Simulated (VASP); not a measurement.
# CaMg2S3O12 at 2 levels of theory: results, times and hardware

The system is a periodic cell of composition CaMg2S3O12. A run at the r²SCAN level (36 atoms, 3×3×3 k mesh) needed 5.5 min in VASP, on one NVIDIA H100 GPU and 1 MPI rank on an AMD EPYC 7R13 (Zen 3).

Cell: 36 atoms, space group P6_3/m, edges of 8.470, 8.470 and 7.447 Å, angles of 90°, 90° and 120°, 12.85 Å³ per atom. Single points with forces, stress and field gradients, computed with VASP 6.6.1. Settings: plane waves to 520 eV with PAW (Ca_sv, Mg, O, S); a 3×3×3 k mesh; no spin polarisation.

| Method | Gap (eV) | Pressure (GPa) | Largest force (eV/Å) | Wall time | Hardware |
| --- | --- | --- | --- | --- | --- |
| PBE | 5.76 | −0.1 | 0.059 | 27 min | 1 MPI rank, Intel Xeon Platinum 8488C (Sapphire Rapids) |
| r²SCAN | 6.40 | −5.1 | 0.667 | 5.5 min | 1 × NVIDIA H100 + 1 MPI rank, AMD EPYC 7R13 (Zen 3) |

No ratio is drawn from the two times, since the runs differ in hardware and settings. The gap is 0.64 eV wider with r²SCAN than with PBE. The time of r²SCAN includes a first step with PBE, which took 90 s.

Each step of the r²SCAN run was launched with `mpirun -np 1 vasp_std > vasp.out`.

Each time is the wall time of a single run on a shared host, where other jobs can slow it. Other jobs may have used the GPU too. Gaps are read on the k mesh, which can miss the band edges. Results belong to these settings; their convergence is not shown here.
